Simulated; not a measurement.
# How long does HSE06 take for TiC64?

The system is a supercell of composition TiC64. A run at the HSE06 level (65 atoms, 1×1×1 shifted k mesh) took 8.4 s, on one NVIDIA H100 GPU and 4 threads of an AMD EPYC 7R13 (Zen 3). Every run below took under ten seconds.

Cell: 65 atoms, edges of 7.108 Å, angles of 90°, 5.52 Å³ per atom. Single point with forces, populations and analysis of states, computed with an electronic-structure code. Settings: plane waves to 420 eV with PAW; a 1×1×1 shifted k mesh; no spin polarisation; symmetry off. HSE06 took 8.4 s on one NVIDIA H100 GPU and 4 threads of an AMD EPYC 7R13 (Zen 3). Result: largest force 0.271 eV/Å.

At one k point in this cell, the results of HSE06 may be off.

Starting cell: 65 atoms, edges of 7.108 Å, angles of 90°, 5.52 Å³ per atom. Its atoms' positions may differ from those above. Relaxation of the atoms, computed with an electronic-structure code. Further output: populations and fields on a grid. Settings: plane waves to 420 eV with PAW; a 1×1×1 shifted k mesh; no spin polarisation; symmetry off. PBEsol took 8.5 s on one NVIDIA H100 GPU and 4 threads of an AMD EPYC 7R13 (Zen 3). Result: gap 2.01 eV.

The HSE06 run was launched with `dft run in.yaml --threads 4 --pin off --max-ram 42750MiB --runs-dir r --events-out ev --progress --plain --backend cuda --devices 0, --max-vram 37GiB`.

Each time is the wall time of a single run on a shared host, where other jobs can slow it. Other jobs may have used the GPU too. The program was a development build of December 2026, and later builds may differ in speed. Gaps lie between the cell's highest filled and lowest empty level on the k mesh. The 1×1×1 mesh is coarse, and a denser one would cost more. Results belong to these settings; their convergence is not shown here.
